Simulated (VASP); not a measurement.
# Timings for U2SbN2: PBE, r²SCAN and more

The system is a crystal of composition U2SbN2. A run at the r²SCAN level (5 atoms, 10×10×10 k mesh) took 2.7 h in VASP, with 4 MPI ranks on an AMD EPYC 7R13 (Zen 3).

Cell: 5 atoms, space group I4/mmm, edges of 6.757 Å, angles of 146.7°, 146.7° and 47.7°, 18.48 Å³ per atom. Single points with forces, stress and populations, computed with VASP 6.6.1. Settings: a 10×10×10 k mesh; spin-polarised.

| Method | Basis | Gap (eV) | Pressure (GPa) | Largest force (eV/Å) | Net moment (μB) | Wall time | Hardware | Notes |
| --- | --- | --- | --- | --- | --- | --- | --- | --- |
| PBE | PAW (N, Sb, U), 600 eV | none | −0.4 | 0.021 | 3.00 | 11 min | 8 MPI ranks, Intel Xeon Platinum 8488C (Sapphire Rapids) | also fields on a grid |
| PBEsol | PAW (N, Sb, U), 600 eV | none | −6.0 | 0.365 | 3.00 | 36 min | 1 MPI rank, Intel Xeon Platinum 8375C (Ice Lake) |  |
| r²SCAN | PAW (N, Sb, U), 800 eV | none | 1.0 | 0.107 | 3.00 | 2.7 h | 4 MPI ranks, AMD EPYC 7R13 (Zen 3) | also fields on a grid |

No ratio to PBE is drawn for r²SCAN, since the runs differ in hardware and settings. The time of r²SCAN includes a first step with PBE, which took 22 min. A busy host probably lengthened the run of r²SCAN.

Each step of the r²SCAN run was launched with `mpirun -np 4 vasp_std > vasp.out`.

Each time is the wall time of a single run on a host shared with other jobs, which makes it rough. Some runs may not have reached the lowest state. Results belong to these settings; their convergence is not shown here.
